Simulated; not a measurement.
# Timings for Ga64CN63: PBE and r²SCAN

The system is a supercell of composition Ga64CN63 with a charge of −1 per cell. A relaxation of the atoms at the r²SCAN level (128 atoms, 1×1×1 k mesh) took 3.2 min, on 8 threads of an Intel Xeon Platinum 8259CL (Cascade Lake). Every run below took under five minutes.

Starting cell: 128 atoms, edges of 12.732, 12.732 and 10.367 Å, angles of 90°, 90° and 120°, 11.37 Å³ per atom. Relaxation of the atoms, computed with an electronic-structure code. Settings: plane waves to 560 eV with PAW; a 1×1×1 k mesh; no spin polarisation. r²SCAN took 3.2 min on 8 threads of an Intel Xeon Platinum 8259CL (Cascade Lake). Result: gap 2.08 eV.

Another structure of this composition, at the start: 128 atoms, edges of 12.872, 12.872 and 10.486 Å, angles of 90°, 90° and 120°, 11.76 Å³ per atom. Relaxation of the atoms, computed with an electronic-structure code. Settings: plane waves to 480 eV with PAW; a 1×1×1 k mesh; no spin polarisation. PBE took 2.2 min on 16 threads of an Arm Neoverse N1. Result: gap 1.49 eV.

The r²SCAN run was launched with `dft run input.yaml --threads 8 --pin off --max-ram 22528MiB --backend cpu --events-out ev --progress --plain --runs-dir out`.

Each time is the wall time of a single run on a host shared with other jobs, which makes it rough. The program was a development build of December 2026, and later builds may differ in speed. Gaps lie between the cell's highest filled and lowest empty level on the k mesh. The results hold for the settings shown, and need not be converged.
